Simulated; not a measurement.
What r²SCAN and PBE0 cost for C7H7OP

C7H7OP (SMILES C=Cc1ccpcc1O) has 16 atoms, and is taken here as neutral and with spin multiplicity 3, which need not be its ground state. A run at the PBE0/def2-SVPD level (243 basis functions) finished in 42 s, on 2 threads of an Arm Neoverse V1. Every run below took under a minute.

Neighbour distances include: C–P 1.74 Å, C–O 1.36 Å, C–C 1.35 to 1.47 Å, O–H 0.97 Å. Single point, run with an electronic-structure code. Settings: def2-SVPD (243 functions); unrestricted. PBE0 took 42 s on 2 threads of an Arm Neoverse V1. Result: energy −686.54122 hartree.

Another geometry was used too. Neighbour distances include: C–P 1.73 Å, C–O 1.36 Å, C–C 1.33 to 1.46 Å, O–H 0.96 Å. Single point, computed with an electronic-structure code. Settings: def2-SVP (165 functions); unrestricted; no search from other starts. r²SCAN-D4 took 14 s on 2 threads of an Arm Neoverse V1. Result: energy −686.83120 hartree.

The PBE0/def2-SVPD run was launched with:
    dft run input.yaml --threads 2 --pin off --max-ram 5220MiB --events-out events.jsonl --progress --plain --runs-dir runs

Each time is the wall time of a single run on a host shared with other jobs, which makes it rough. The times of the program are those of a development build of December 2026. Unless noted, its times include a search for a lower state from other starts. Results belong to these settings; their convergence is not shown here.
